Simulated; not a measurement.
# ZnS at 2 levels of theory: results, times and hardware

The system is a periodic cell of composition ZnS. A run at the HSE06 level (64 atoms, 1×1×1 k mesh) needed 39 s, on one NVIDIA GB300 GPU and 8 threads of an Arm Neoverse V2.

Cell: 64 atoms, space group P1, edges of 10.713, 10.713 and 10.798 Å, angles of 90°, 19.36 Å³ per atom. Single points with forces, populations and analysis of states, computed with an electronic-structure code. Settings: plane waves to 420 eV with PAW; a 1×1×1 k mesh; no spin polarisation. Hardware for each run: one NVIDIA GB300 GPU and 8 threads of an Arm Neoverse V2.

| Method | Gap (eV) | Largest force (eV/Å) | Wall time |
| --- | --- | --- | --- |
| PBE | 2.06 | 2.406 | 4.0 s |
| HSE06 | 3.29 | 2.516 | 39 s |

No ratio is drawn from the two times, because of a GPU on a shared host. From PBE to HSE06 the gap goes from 2.06 to 3.29 eV. The forces show that the atoms are well away from equilibrium.

The HSE06 run was launched with `dft run in.yaml --threads 8 --pin off --max-ram 118750MiB --runs-dir r --events-out ev --progress --plain --backend cuda --devices 0,`.

Times are wall-clock times, each measured once on a shared host, where other jobs can slow it. Other jobs may have used the GPU too. The program was a development build of December 2026, and later builds may differ in speed. Gaps are read on the k mesh, which can miss the band edges. The results hold for the settings shown, and need not be converged.
